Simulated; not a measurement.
# The cost of calculations on CH2ClGeSi

CH2ClGeSi (SMILES C=[Si]=[Ge][Cl]) has 6 atoms, and is taken here as neutral and with spin multiplicity 2. A run at the r²SCAN-D4/def2-SVP level (92 basis functions) finished in 3.9 s, on 2 threads of an Intel Xeon at 2.7 GHz. Every run below took under ten seconds.

Neighbour distances: Ge–Cl 2.23 Å, Ge–Si 2.35 Å, Si–C 1.77 Å, C–H 1.08 Å. Single points, run with an electronic-structure code. Settings: unrestricted. Each run used 2 threads of an Intel Xeon at 2.7 GHz.

| Method | Basis | Energy (hartree) | Wall time | Notes |
| --- | --- | --- | --- | --- |
| r²SCAN-D4 | def2-SVP (92 functions) | −2865.32535 | 3.9 s | no search from other starts |
| HF | STO-3G (43 functions) | −2830.40386 | 3.6 s |  |

No cost ratio is given, since the runs differ in settings. ⟨S²⟩ of the unrestricted determinant reaches 1.30, against 0.75 for a pure spin state.

The r²SCAN-D4/def2-SVP run was launched with `dft run input.yaml --threads 2 --pin off --max-ram 4350MiB --events-out events.jsonl --progress --plain --runs-dir runs`.

Each time is the wall time of a single run on a host shared with other jobs, which makes it rough. The times of the program are those of a development build of December 2026. Unless noted, its times include a search for a lower state from other starts. Results belong to these settings; their convergence is not shown here.
